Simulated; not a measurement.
# Timings for C4H2BrNO3: r²SCAN, CCSD(T) and more

C4H2BrNO3 (SMILES O=C(O)c1coc(Br)n1) has 11 atoms, and is taken here as neutral and with spin multiplicity 1. A run at the CCSD(T)/def2-SVP level (154 basis functions) took 86 s, on 4 threads of an Arm Neoverse V1. Every run below took under five minutes.

Neighbour distances include: C–Br 1.86 Å, C–O 1.21 to 1.36 Å, C–N 1.29 to 1.39 Å, C–C 1.37 to 1.48 Å. Single points, computed with an electronic-structure code. Hardware for each run: 4 threads of an Arm Neoverse V1.
- MP2 (def2-TZVPP, 324 functions; 17 frozen orbitals): 15 s; energy −3006.02567 hartree, correlation energy −1.77651 hartree
- CCSD(T) (def2-SVP, 154 functions; 17 frozen orbitals): 86 s; energy −3004.93193 hartree, correlation energy −1.50943 hartree

No cost ratio is given, since the runs differ in settings.

Another geometry was used too. Neighbour distances include: C–Br 1.84 Å, C–O 1.20 to 1.34 Å, C–N 1.29 to 1.37 Å, C–C 1.37 to 1.47 Å. Single point, computed with an electronic-structure code. Settings: def2-SVP (154 functions); no search from other starts. r²SCAN-D4 took 2.8 s on 4 threads of an Arm Neoverse V1. Result: energy −3007.33912 hartree.

The CCSD(T)/def2-SVP run was launched with `dft run input.yaml --threads 4 --pin off --max-ram 7830MiB --events-out events.jsonl --progress --plain --runs-dir runs`.

Times are wall-clock times, each measured once on a host shared with other jobs, which makes it rough. The times of the program are those of a development build of December 2026. Unless noted, its times include a search for a lower state from other starts. The results hold for the settings shown, and need not be converged.
